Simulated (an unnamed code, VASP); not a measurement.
# What HSE06 cost for SnSi3

The system is a periodic cell of composition SnSi3. A run at the HSE06+SOC level (128 atoms, 1×1×1 k mesh) finished in 22 min in the unnamed code, on one NVIDIA GB300 GPU and 8 threads of an Arm Neoverse V2.

Cell: 128 atoms, space group P1, edges of 16.118 Å, angles of 60°, 23.13 Å³ per atom. Single point with forces, populations and analysis of states, run with the unnamed code. Settings: plane waves to 420 eV with PAW; a 1×1×1 k mesh; noncollinear spin. HSE06+SOC took 22 min on one NVIDIA GB300 GPU and 8 threads of an Arm Neoverse V2. Result: gap 0.72 eV, largest force 0.228 eV/Å.

The cell is the same as above. Single point with forces and stress, computed with VASP 6.6.1. Settings: plane waves to 500 eV with PAW (Si, Sn_d); a 1×1×1 shifted k mesh; no spin polarisation; symmetry off; PBEsol. Result: pressure 0.0 GPa, largest force 0.041 eV/Å.

A busy host probably lengthened the run of PBEsol.

The HSE06+SOC run was launched with `dft run in.yaml --threads 8 --pin off --max-ram 118750MiB --runs-dir r --events-out ev --progress --plain --backend cuda --devices 0,`.

Each time is the wall time of a single run on a shared host, where other jobs can slow it. Other jobs may have used the GPU too. The unnamed code was a development build of December 2026, and later builds may differ in speed. With spin, its times can include a search for a lower state. Gaps are read on the k mesh, which can miss the band edges. Results belong to these settings; their convergence is not shown here.
